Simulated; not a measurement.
# How long does PBE0 take for Ga2H4O5?

Ga2H4O5 has 11 atoms, and is taken here with a charge of −1 and with spin multiplicity 2. A run at the PBE0-D4/def2-TZVPD level (344 basis functions) finished in 87 s, on 4 threads of an Arm Neoverse V2. Every run below took under five minutes.

Neighbour distances: Ga–O 1.78 to 2.05 Å, O–O 1.43 Å, O–H 0.96 to 0.99 Å. Single points, computed with an electronic-structure code. Settings: no search from other starts. Each one ran with 4 threads of an Arm Neoverse V2.
- PBE-D4 (def2-TZVPD, 344 functions; unrestricted; started from an earlier run): 36 s; energy −4227.51231 hartree
- B97M-V (def2-TZVPD, 344 functions; unrestricted; started from an earlier run): 2.9 min; energy −4227.60866 hartree
- PBE0-D4 (def2-TZVPD, 344 functions; unrestricted): 87 s; energy −4227.55914 hartree
- ωB97M-V (def2-TZVP, 275 functions; restricted open-shell; scalar-relativistic): 36 s; energy −4258.52232 hartree

No ratio to PBE-D4/def2-TZVPD is drawn for B97M-V/def2-TZVPD, PBE0-D4/def2-TZVPD or ωB97M-V/def2-TZVP, because of different settings or a start from an earlier run. The highest filled level lies above zero in at least one run, where the extra charge is then held only by the finite basis.

The PBE0-D4/def2-TZVPD run was launched with `dft run in.yaml --threads 4 --pin off --events-out ev --progress --plain --max-ram 4787MiB`.

Times are wall-clock times, each measured once on a host shared with other jobs, which makes it rough. The program was a development build of December 2026, and later builds may differ in speed. The results hold for the settings shown, and need not be converged.
